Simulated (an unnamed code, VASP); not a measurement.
# How long does r²SCAN take for AgBiI4?

The system is a crystal of composition AgBiI4. A relaxation of cell and atoms at the r²SCAN+rVV10 level (6 atoms, 4×4×4 k mesh) finished in 68 s in the unnamed code, on 2 threads of an Intel Xeon 6975P-C (Granite Rapids).

Starting cell: 6 atoms, space group F-43m, edges of 6.584 Å, angles of 60°, 33.63 Å³ per atom. Relaxation of cell and atoms, computed with the unnamed code. Settings: plane waves to 500 eV with PAW; a 4×4×4 k mesh; no spin polarisation. r²SCAN+rVV10 took 68 s on 2 threads of an Intel Xeon 6975P-C (Granite Rapids). Result: relaxed volume 35.94 Å³/atom, no gap.

The cell is the same as at the start above. Single point with forces and stress, run with VASP 6.6.1. Settings: plane waves to 500 eV with PAW (Ag, Bi_d, I); a 4×4×4 k mesh; no spin polarisation; PBEsol. Result: no gap, pressure 0.0 GPa, largest force 0.008 eV/Å.

The r²SCAN+rVV10 run was launched with `dft run input.yaml --threads 2 --pin off --max-ram 2211MiB --backend cpu --events-out ev --progress --plain --runs-dir out`.

Times are wall-clock times, each measured once on a host shared with other jobs, which makes it rough. The unnamed code was a development build of December 2026, and later builds may differ in speed. Results belong to these settings; their convergence is not shown here.
